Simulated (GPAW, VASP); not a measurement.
# How long does r²SCAN take for CaO2?

The system is a crystal of composition CaO2. A relaxation of cell and atoms at the r²SCAN level (3 atoms, 6×6×6 k mesh) needed 23 min in VASP, with 1 MPI rank on an AMD EPYC 9R14 (Zen 4).

Starting cell: 3 atoms, space group R-3m, edges of 3.622, 3.622 and 4.691 Å, angles of 112.7°, 112.7° and 59.9°, 15.89 Å³ per atom. Relaxation of cell and atoms, run with VASP 6.6.1. Settings: plane waves to 660 eV with PAW (Ca_sv, O); a 6×6×6 k mesh; no spin polarisation. r²SCAN took 23 min with 1 MPI rank on an AMD EPYC 9R14 (Zen 4). Result: relaxed volume 13.97 Å³/atom, gap 2.73 eV.

The time of r²SCAN includes a first relaxation with PBE, which took 3.2 min.

Another cell: 3 atoms, space group C2/m, edges of 3.933, 3.933 and 3.689 Å, angles of 112.5°, 112.5° and 54.9°, 14.04 Å³ per atom. Single point with forces and stress, run with GPAW 26.7.0. Settings: plane waves to 800 eV with PAW; a 9×9×8 k mesh; no spin polarisation; RPBE. Result: no gap, pressure 0.8 GPa, largest force 0.132 eV/Å.

Each step of the r²SCAN run was launched with `mpirun -np 1 vasp_std > vasp.out`.

Each time is the wall time of a single run on a shared host, where other jobs can slow it. Gaps are read on the k mesh, which can miss the band edges. Results belong to these settings; their convergence is not shown here.
